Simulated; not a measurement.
# The cost of calculations on Rb2TlBiF6

The system is a crystal of composition Rb2TlBiF6. A run at the r²SCAN level (10 atoms, 6×6×6 k mesh) finished in 70 s, on 2 threads of an Arm Neoverse N1. Every run below took under five minutes.

Cell: 10 atoms, space group Fm-3m, edges of 6.975 Å, angles of 60°, 23.99 Å³ per atom. Single points with forces, stress, Bader charges and fields on a grid, computed with an electronic-structure code. Settings: plane waves to 500 eV with PAW; a 6×6×6 k mesh; no spin polarisation. Each one ran with 2 threads of an Arm Neoverse N1.

| Method | Gap (eV) | Pressure (GPa) | Largest force (eV/Å) | Wall time |
| --- | --- | --- | --- | --- |
| PBE | 3.11 | 0.1 | 0.005 | 62 s |
| r²SCAN | 3.51 | −1.6 | 0.150 | 70 s |

No cost ratio is given, since the runs differ in settings. From PBE to r²SCAN the gap goes from 3.11 to 3.51 eV.

The r²SCAN run was launched with `dft run input.yaml --threads 2 --pin off --max-ram 4096MiB --backend cpu --events-out ev --progress --plain --runs-dir out`.

Times are wall-clock times, each measured once on a host shared with other jobs, which makes it rough. The times of the program are those of a development build of December 2026. Gaps are read on the k mesh, which can miss the band edges. Results belong to these settings; their convergence is not shown here.
